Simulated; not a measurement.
# Hf2Te4: results and run times by method

The system is a slab of composition Hf2Te4. A run at the HSE06 level (6 atoms, 6×6×1 k mesh) took 2.4 min, on 8 threads of an Arm Neoverse V2.

Cell: 6 atoms, edges of 3.899, 3.899 and 40.401 Å, angles of 90°, 90° and 120°. Single points with bands on a path, run with an electronic-structure code. Settings: no spin polarisation. Hardware for each run: 8 threads of an Arm Neoverse V2.

| Method | Basis | k mesh | Gap (eV) | Largest force (eV/Å) | Wall time | Notes |
| --- | --- | --- | --- | --- | --- | --- |
| PBE | PAW, 420 eV | 6×6×1 | none | 0.123 | 5.4 s | also forces and stress |
| r²SCAN | PAW, 500 eV | 12×12×1 | none | 0.302 | 19 s | also forces and stress |
| HSE06 | PAW, 420 eV | 6×6×1 | none | – | 2.4 min |  |

No ratio to PBE is drawn for r²SCAN or HSE06, since the runs differ in settings.

The starting cell is the same as above. Relaxations of the atoms and part of the cell, computed with an electronic-structure code. Settings: a 12×12×1 k mesh; no spin polarisation. Hardware for each run: 8 threads of an Arm Neoverse V2.

| Method | Basis | Gap (eV) | Wall time |
| --- | --- | --- | --- |
| PBE | PAW, 420 eV | none | 51 s |
| r²SCAN-D3(BJ) | PAW, 500 eV | none | 92 s |

No ratio is drawn from the two times, since the runs differ in settings.

The HSE06 run was launched with `dft run input.yaml --threads 8 --pin off --max-ram 18432MiB --backend cpu --events-out ev --progress --plain --runs-dir out`.

Times are wall-clock times, each measured once on a shared host, where other jobs can slow it. The program was a development build of December 2026, and later builds may differ in speed. The results hold for the settings shown, and need not be converged.
